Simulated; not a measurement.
How long does r²SCAN take for BGeSiH6F?

BGeSiH6F (SMILES [BH3-][SiH+][GeH2][F]) has 10 atoms, and is taken here as neutral and with spin multiplicity 1. A run at the r²SCAN-D4/def2-SVP level (108 basis functions) took 1.7 s, on 2 threads of an Arm Neoverse V2. Every run below took under ten seconds.

Neighbour distances include: Ge–Si 2.41 Å, Ge–F 1.79 Å, B–Si 1.95 Å, Ge–H 1.53 Å. Single points, run with an electronic-structure code. Each run used 2 threads of an Arm Neoverse V2.

Method     Basis                     Energy (hartree)  Wall time  Notes
r²SCAN-D4  def2-SVP (108 functions)  −2494.19348       1.7 s      no search from other starts
HF         STO-3G (43 functions)     −2463.19055       0.16 s

No ratio is drawn from the two times, since the runs differ in settings.

The r²SCAN-D4/def2-SVP run was launched with:
    dft run input.yaml --threads 2 --pin off --max-ram 4350MiB --events-out events.jsonl --progress --plain --runs-dir runs

Times are wall-clock times, each measured once on a shared host, where other jobs can slow it. The program was a development build of December 2026, and later builds may differ in speed. Unless noted, its times include a search for a lower state from other starts. Results belong to these settings; their convergence is not shown here.
